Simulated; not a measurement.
# In16NO23: results and run times by method

The system is a supercell of composition In16NO23 with a charge of −1 per cell. A run at the HSE06 level (40 atoms, 1×1×1 shifted k mesh) finished in 75 s, on 8 threads of an AMD EPYC 7R43 (Zen 3), building on an earlier run.

Cell: 40 atoms, edges of 8.910 Å, angles of 109.5°, 13.61 Å³ per atom. Single points with forces, run with an electronic-structure code. Settings: a 1×1×1 shifted k mesh; no spin polarisation. Each one ran with 8 threads of an AMD EPYC 7R43 (Zen 3).

| Method | Basis | Gap (eV) | Largest force (eV/Å) | Wall time | Notes |
| --- | --- | --- | --- | --- | --- |
| PBE | PAW (an earlier set), 550 eV | 3.09 | 0.018 | 12 s |  |
| r²SCAN | PAW (an earlier set), 500 eV | 3.49 | 0.090 | 14 s |  |
| HSE06 | PAW (an earlier set), 420 eV | 4.37 | 0.151 | 75 s | started from an earlier run; also populations and analysis of states |

No ratio to PBE is drawn for r²SCAN or HSE06, since the runs differ in settings.

The HSE06 run was launched with `dft run input.yaml --threads 8 --pin off --max-ram 18841MiB --backend cpu --events-out ev --progress --plain --runs-dir out`.

Times are wall-clock times, each measured once on a host shared with other jobs, which makes it rough. The program was a development build of December 2026, and later builds may differ in speed. Gaps lie between the cell's highest filled and lowest empty level on the k mesh. The 1×1×1 mesh is coarse, and a denser one would cost more. The results hold for the settings shown, and need not be converged.
